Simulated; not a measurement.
# What PBE and r²SCAN cost for LiAl2B2

The system is a crystal of composition LiAl2B2. A run at the r²SCAN level (5 atoms, 12×12×6 k mesh) needed 76 s, on 1 thread of an Intel Xeon 6975P-C (Granite Rapids). Every run below took under five minutes.

Cell: 5 atoms, space group P3m1, edges of 3.003, 3.003 and 7.778 Å, angles of 90°, 90° and 120°, 12.15 Å³ per atom. Single points with forces, stress, bands on a path, DOS, Bader charges, populations and fields on a grid, computed with an electronic-structure code. Settings: a 12×12×6 k mesh; no spin polarisation. Each run used 1 thread of an Intel Xeon 6975P-C (Granite Rapids).

| Method | Basis | Gap (eV) | Pressure (GPa) | Largest force (eV/Å) | Wall time |
| --- | --- | --- | --- | --- | --- |
| PBE | PAW, 420 eV | none | 0.0 | 0.001 | 56 s |
| PBEsol | PAW, 420 eV | none | −1.5 | 0.076 | 56 s |
| r²SCAN | PAW, 500 eV | none | −1.7 | 0.107 | 76 s |

No ratio to PBE is drawn for r²SCAN, since the runs differ in settings.

The r²SCAN run was launched with `dft run input.yaml --threads 1 --pin off --max-ram 2048MiB --backend cpu --events-out ev --progress --plain --runs-dir out`.

Times are wall-clock times, each measured once on a host shared with other jobs, which makes it rough. The program was a development build of December 2026, and later builds may differ in speed. The results hold for the settings shown, and need not be converged.
